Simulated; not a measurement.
# What PBE and MP2 cost for Ge2H6O7

Ge2H6O7 has 15 atoms, and is taken here as neutral and with spin multiplicity 1. A run at the MP2/def2-SVP level (192 basis functions) needed 7.5 s, on 4 threads of an Arm Neoverse V1, building on an earlier run. Every run below took under a minute.

Neighbour distances: Ge–O 1.77 to 1.86 Å, O–O 1.39 to 1.51 Å, Ge–H 1.54 to 1.55 Å, O–H 0.99 to 1.00 Å. Single points, computed with an electronic-structure code. Settings: no search from other starts; started from an earlier run. Hardware for each run: 4 threads of an Arm Neoverse V1.

| Method | Basis | Energy (hartree) | Correlation energy (hartree) | HOMO–LUMO gap (eV) | Dipole (D) | Wall time | Notes |
| --- | --- | --- | --- | --- | --- | --- | --- |
| PBE-D4 | def2-TZVP (349 functions) | −4683.12742 | – | 3.85 | 2.61 | 8.0 s | also forces |
| r²SCAN-D4 | def2-TZVP (349 functions) | −4684.00548 | – | 4.47 | – | 14 s |  |
| BHLYP-D4 | def2-TZVP (349 functions) | −4683.94664 | – | 9.99 | – | 17 s |  |
| HSE06-D4 | def2-TZVP (349 functions) | −4683.16406 | – | 6.19 | – | 17 s |  |
| PBE0-D4 | def2-TZVP (349 functions) | −4683.18580 | – | 6.98 | – | 17 s |  |
| MP2 | def2-SVP (192 functions) | −4678.87646 | −1.79748 | – | – | 7.5 s | 25 frozen orbitals |

No ratio to PBE-D4/def2-TZVP is drawn for the higher levels, since the runs differ in settings.

The MP2/def2-SVP run was launched with `dft run in.yaml --threads 4 --pin off --events-out ev --progress --plain --max-ram 4787MiB`.

Times are wall-clock times, each measured once on a shared host, where other jobs can slow it. The program was a development build of December 2026, and later builds may differ in speed. The results hold for the settings shown, and need not be converged.
